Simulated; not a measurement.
# C2H6BI at 8 levels of theory: results, times and hardware

C2H6BI (SMILES BCCI) has 10 atoms, and is taken here as neutral and with spin multiplicity 1. A run at the CCSD(T)/def2-TZVPP level (227 basis functions) needed 2.3 min, on 4 threads of an Arm Neoverse V1. Every run below took under five minutes.

Neighbour distances include: C–I 2.15 Å, C–C 1.51 Å, B–C 1.56 Å, C–H 1.09 to 1.10 Å. Single points, computed with an electronic-structure code. Settings: core potential. Each run used 4 threads of an Arm Neoverse V1.

| Method | Basis | Energy (hartree) | Correlation energy (hartree) | HOMO–LUMO gap (eV) | Dipole (D) | Wall time | Notes |
| --- | --- | --- | --- | --- | --- | --- | --- |
| PBE-D4 | def2-TZVPP (227 functions) | −402.22535 | – | 3.34 | 1.49 | 2.2 s | also forces |
| r²SCAN-D4 | def2-TZVPP (227 functions) | −402.44027 | – | 4.02 | 1.67 | 3.9 s | also forces |
| PBE0-D4 | def2-TZVPP (227 functions) | −402.27485 | – | 5.51 | – | 2.4 s |  |
| ωB97M-V | def2-TZVPP (227 functions) | −402.31017 | – | 9.62 | 1.55 | 9.5 s | also forces |
| ωB97X-V | def2-TZVPP (227 functions) | −402.35503 | – | 10.02 | – | 7.0 s |  |
| B2PLYP | def2-TZVPP (227 functions) | −402.12129 | – | – | – | 4.9 s | 7 frozen orbitals |
| MP2 | def2-QZVPP (433 functions) | −401.74627 | −1.14816 | – | – | 17 s | 7 frozen orbitals |
| CCSD(T) | def2-TZVPP (227 functions) | −401.57703 | −0.98520 | – | – | 2.3 min | 7 frozen orbitals |

With matching settings and hardware, r²SCAN-D4/def2-TZVPP took about 1.8 times as long as PBE-D4/def2-TZVPP, and ωB97M-V/def2-TZVPP about 4.3 times. No ratio to PBE-D4/def2-TZVPP is drawn for the other higher levels, since the runs differ in settings.

The CCSD(T)/def2-TZVPP run was launched with `dft run in.yaml --threads 4 --pin off --events-out ev --progress --plain --max-ram 10444MiB`.

Times are wall-clock times, each measured once on a shared host, where other jobs can slow it. The program was a development build of December 2026, and later builds may differ in speed. Unless noted, its times include a search for a lower state from other starts. Results belong to these settings; their convergence is not shown here.
